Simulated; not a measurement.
How long does PBE0 take for C2HGeO?

C2HGeO (SMILES O=[C+][CH]=[Ge]) has 5 atoms, and is taken here with a charge of +1 and with spin multiplicity 3, which need not be its ground state. A run at the PBE0/def2-TZVPD level (177 basis functions) took 44 s, on 1 thread of an Arm Neoverse V2. Every run below took under a minute.

Neighbour distances: Ge–C 1.87 Å, C–O 1.14 Å, C–C 1.35 Å, C–H 1.10 Å. Single point, run with an electronic-structure code. Settings: def2-TZVPD (177 functions); unrestricted. PBE0 took 44 s on 1 thread of an Arm Neoverse V2. Result: energy −2228.23957 hartree.

Another geometry was used too. Neighbour distances: Ge–C 1.91 Å, C–O 1.13 Å, C–C 1.33 Å, C–H 1.10 Å. Single point, run with an electronic-structure code. Settings: def2-SVP (79 functions); unrestricted; no search from other starts. r²SCAN-D4 took 6.3 s on 1 thread of an Arm Neoverse V2. Result: energy −2228.15321 hartree.

The PBE0/def2-TZVPD run was launched with:
    dft run input.yaml --threads 1 --pin off --max-ram 2610MiB --events-out events.jsonl --progress --plain --runs-dir runs

Times are wall-clock times, each measured once on a host shared with other jobs, which makes it rough. The times of the program are those of a development build of December 2026. Unless noted, its times include a search for a lower state from other starts. Results belong to these settings; their convergence is not shown here.
